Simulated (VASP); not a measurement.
# The cost of calculations on YbI2

The system is a crystal of composition YbI2. A run at the PBE0 level (3 atoms, 4×4×2 k mesh) needed 30 min in VASP, with 4 MPI ranks on an Intel Xeon Platinum 8375C (Ice Lake).

Cell: 3 atoms, space group P-3m1, edges of 4.496, 4.496 and 7.697 Å, angles of 90°, 90° and 120°, 44.91 Å³ per atom. Single points with forces, stress and populations, run with VASP 6.6.1. Settings: spin-polarised.
- PBE (plane waves to 520 eV with PAW (I, Yb); 7×7×4 mesh; also fields on a grid): 20 min with 1 MPI rank on an Intel Xeon Platinum 8488C (Sapphire Rapids); gap 0.87 eV, pressure 0.0 GPa, largest force 0.018 eV/Å
- r²SCAN (plane waves to 800 eV with PAW (I, Yb); 4×4×2 mesh; also fields on a grid): 14 min with 1 MPI rank on an Intel Xeon Platinum 8488C (Sapphire Rapids); gap 0.92 eV, pressure −0.5 GPa, largest force 0.040 eV/Å
- PBE0 (plane waves to 520 eV with PAW (I, Yb); 4×4×2 mesh): 30 min with 4 MPI ranks on an Intel Xeon Platinum 8375C (Ice Lake); gap 3.83 eV, pressure 0.0 GPa, largest force 0.049 eV/Å

No ratio to PBE is drawn for r²SCAN or PBE0, since the runs differ in hardware or settings. The times of r²SCAN and PBE0 include a first step with PBE, which took 9.1 min and 3.2 min. A busy host probably lengthened the run of PBE.

Each step of the PBE0 run was launched with `mpirun -np 4 vasp_std > vasp.out`.

Each time is the wall time of a single run on a shared host, where other jobs can slow it. Gaps are read on the k mesh, which can miss the band edges. The results hold for the settings shown, and need not be converged.
